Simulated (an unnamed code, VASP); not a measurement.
# Hg3Se2S at 2 levels of theory: results, times and hardware

The system is a crystal of composition Hg3Se2S. A relaxation of cell and atoms at the r²SCAN+rVV10 level (6 atoms, 8×8×4 k mesh) needed 2.0 min in the unnamed code, on 8 threads of an Intel Xeon 6975P-C (Granite Rapids).

Starting cell: 6 atoms, space group C2, edges of 4.190, 4.190 and 9.641 Å, angles of 89.6°, 90.4° and 119.6°, 24.52 Å³ per atom. Relaxation of cell and atoms, run with the unnamed code. Settings: plane waves to 500 eV with PAW; an 8×8×4 k mesh; no spin polarisation. r²SCAN+rVV10 took 2.0 min on 8 threads of an Intel Xeon 6975P-C (Granite Rapids). Result: relaxed volume 25.39 Å³/atom, gap 1.15 eV.

Starting cell: 6 atoms, space group C2, edges of 4.083, 4.083 and 9.439 Å, angles of 89.8°, 90.2° and 119.5°, 22.82 Å³ per atom. Relaxation of cell and atoms, computed with VASP 6.6.1. Settings: plane waves to 500 eV with PAW (Hg, S, Se); a 10×10×4 k mesh; no spin polarisation; LDA. Result: relaxed volume 23.46 Å³/atom, gap 0.53 eV.

The r²SCAN+rVV10 run was launched with `dft run input.yaml --threads 8 --pin off --max-ram 16384MiB --backend cpu --events-out ev --progress --plain --runs-dir out`.

Times are wall-clock times, each measured once on a host shared with other jobs, which makes it rough. The times of the unnamed code are those of a development build of December 2026. Gaps are read on the k mesh, which can miss the band edges. Results belong to these settings; their convergence is not shown here.
